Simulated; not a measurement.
# How long does r²SCAN take for Ag6In3P3?

The system is an interface cell of composition Ag6In3P3. A relaxation of the atoms and part of the cell at the r²SCAN level (12 atoms, 8×8×2 k mesh) took 8.6 min, on 8 threads of an Intel Xeon at 2.5 GHz (Skylake/Cascade Lake). Every run below took under ten minutes.

Starting cell: 12 atoms, edges of 4.177, 4.177 and 15.879 Å, angles of 90°. Relaxation of the atoms and part of the cell, computed with an electronic-structure code. Further output: populations and fields on a grid. Settings: plane waves to 500 eV with PAW; an 8×8×2 k mesh; no spin polarisation. r²SCAN took 8.6 min on 8 threads of an Intel Xeon at 2.5 GHz (Skylake/Cascade Lake). Result: no gap.

Another structure of this composition, at the start: 12 atoms, edges of 4.214, 4.214 and 15.965 Å, angles of 90°. Relaxation of the atoms and part of the cell, computed with an electronic-structure code. Further output: populations and fields on a grid. Settings: plane waves to 420 eV with PAW; an 8×8×2 k mesh; no spin polarisation. PBE took 5.0 min on 4 threads of an Arm Neoverse V1. Result: no gap.

The r²SCAN run was launched with `dft run input.yaml --threads 8 --pin off --max-ram 20480MiB --backend cpu --events-out ev --progress --plain --runs-dir out`.

Each time is the wall time of a single run on a host shared with other jobs, which makes it rough. The times of the program are those of a development build of December 2026. The results hold for the settings shown, and need not be converged.
